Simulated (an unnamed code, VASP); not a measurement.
What PBE and r²SCAN cost for LiCa3

The system is a crystal of composition LiCa3. A run at the r²SCAN level (8 atoms, 4×4×4 k mesh) needed 29 min in VASP, with 1 MPI rank on an AMD EPYC (Zen 5).

Starting cell: 8 atoms, space group P6_3/mmc, edges of 7.585, 7.585 and 6.213 Å, angles of 90°, 90° and 120°, 38.69 Å³ per atom. Relaxation of cell and atoms, run with the unnamed code. Settings: plane waves to 420 eV with PAW; a 6×6×6 k mesh; no spin polarisation; PBE. Result: relaxed volume 37.54 Å³/atom, no gap.

The cell is the same as at the start above. Single point with forces, stress and fields on a grid, run with VASP 6.6.1. Settings: plane waves to 830 eV with PAW (Ca_sv, Li_sv); a 4×4×4 k mesh; no spin polarisation. r²SCAN took 29 min with 1 MPI rank on an AMD EPYC (Zen 5). Result: no gap, pressure −0.1 GPa, largest force 0.011 eV/Å.

The time of r²SCAN includes a first step with PBE, which took 4.1 min.

Each step of the r²SCAN run was launched with:
    mpirun -np 1 vasp_std > vasp.out

Times are wall-clock times, each measured once on a host shared with other jobs, which makes it rough. The unnamed code was a development build of December 2026. The results hold for the settings shown, and need not be converged.
